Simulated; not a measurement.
The cost of calculations on Si2H5OF

Si2H5OF has 9 atoms, and is taken here with a charge of +1 and with spin multiplicity 2. A run at the r²SCAN-D4/def2-SVP level (89 basis functions) finished in 5.7 s, on 1 thread of an Arm Neoverse V2. Every run below took under ten seconds.

Neighbour distances: Si–F 1.62 Å, Si–O 1.57 Å, Si–H 1.45 to 1.56 Å, O–H 0.96 Å. No bond of normal length joins SiH3F and SiH2O, which come within 2.20 Å. Single points, computed with an electronic-structure code. Settings: unrestricted. Each one ran with 1 thread of an Arm Neoverse V2.

Method     Basis                    Energy (hartree)  Wall time  Notes
r²SCAN-D4  def2-SVP (89 functions)  −756.31457        5.7 s      no search from other starts
HF         STO-3G (33 functions)    −745.74323        0.30 s

No cost ratio is given, since the runs differ in settings.

The r²SCAN-D4/def2-SVP run was launched with:
    dft run input.yaml --threads 1 --pin off --max-ram 2610MiB --events-out events.jsonl --progress --plain --runs-dir runs

Times are wall-clock times, each measured once on a host shared with other jobs, which makes it rough. The times of the program are those of a development build of December 2026. Unless noted, its times include a search for a lower state from other starts. The results hold for the settings shown, and need not be converged.
